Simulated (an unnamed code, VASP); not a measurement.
# The cost of calculations on LuPdGe

The system is a crystal of composition LuPdGe. A relaxation of cell and atoms at the r²SCAN level (6 atoms, 5×5×3 k mesh) finished in 2.6 min in the unnamed code, on 1 thread of an AMD EPYC 7R43 (Zen 3).

Starting cell: 6 atoms, space group P6_3mc, edges of 4.302, 4.302 and 6.991 Å, angles of 90°, 90° and 120°, 18.68 Å³ per atom. Relaxation of cell and atoms, run with the unnamed code. Settings: plane waves to 500 eV with PAW; a 5×5×3 k mesh; no spin polarisation. r²SCAN took 2.6 min on 1 thread of an AMD EPYC 7R43 (Zen 3). Result: relaxed volume 18.82 Å³/atom, no gap.

Another cell: 6 atoms, space group P6_3mc, edges of 4.241, 4.241 and 6.893 Å, angles of 90°, 90° and 120°, 17.90 Å³ per atom. Single point with forces and stress, run with VASP 6.6.1. Settings: plane waves to 600 eV with PAW (Ge_d, Lu, Pd); a 9×9×5 k mesh; no spin polarisation; PBEsol. Result: no gap, pressure 4.5 GPa, largest force 0.418 eV/Å.

The r²SCAN run was launched with `dft run input.yaml --threads 1 --pin off --max-ram 2560MiB --backend cpu --events-out ev --progress --plain --runs-dir out`.

Each time is the wall time of a single run on a shared host, where other jobs can slow it. The unnamed code was a development build of December 2026, and later builds may differ in speed. Results belong to these settings; their convergence is not shown here.
